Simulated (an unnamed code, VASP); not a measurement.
# How long does r²SCAN take for NaYC4O10?

The system is a periodic cell of composition NaYC4O10. A run at the r²SCAN level (32 atoms, 3×2×3 k mesh) took 2.1 min in the unnamed code, on 1 thread of an AMD EPYC 7R13 (Zen 3).

Cell: 32 atoms, space group P2_1, edges of 6.436, 11.622 and 6.456 Å, angles of 90°, 90.2° and 90°, 15.09 Å³ per atom. Single points with forces, stress, populations and field gradients, run with the unnamed code. Settings: a 3×2×3 k mesh; no spin polarisation. Hardware for each run: 1 thread of an AMD EPYC 7R13 (Zen 3).
- PBE (plane waves to 420 eV with PAW): 71 s; gap 4.64 eV, pressure −0.9 GPa, largest force 0.440 eV/Å
- r²SCAN (plane waves to 500 eV with PAW): 2.1 min; gap 5.28 eV, pressure −4.0 GPa, largest force 1.111 eV/Å

No ratio is drawn from the two times, since the runs differ in settings.

The cell is the same as above. Single point with forces, stress and field gradients, run with VASP 6.6.1. Settings: plane waves to 580 eV with PAW (C, Na_pv, O, Y_sv); a 3×2×3 k mesh; no spin polarisation. Result: gap 5.26 eV, pressure −3.3 GPa, largest force 0.609 eV/Å.

The forces show that the atoms are well away from equilibrium.

The r²SCAN (unnamed code) run was launched with `dft run input.yaml --threads 1 --pin off --max-ram 2560MiB --backend cpu --events-out ev --progress --plain --runs-dir out`.

Each time is the wall time of a single run on a host shared with other jobs, which makes it rough. The times of the unnamed code are those of a development build of December 2026. Gaps are read on the k mesh, which can miss the band edges. Results belong to these settings; their convergence is not shown here.
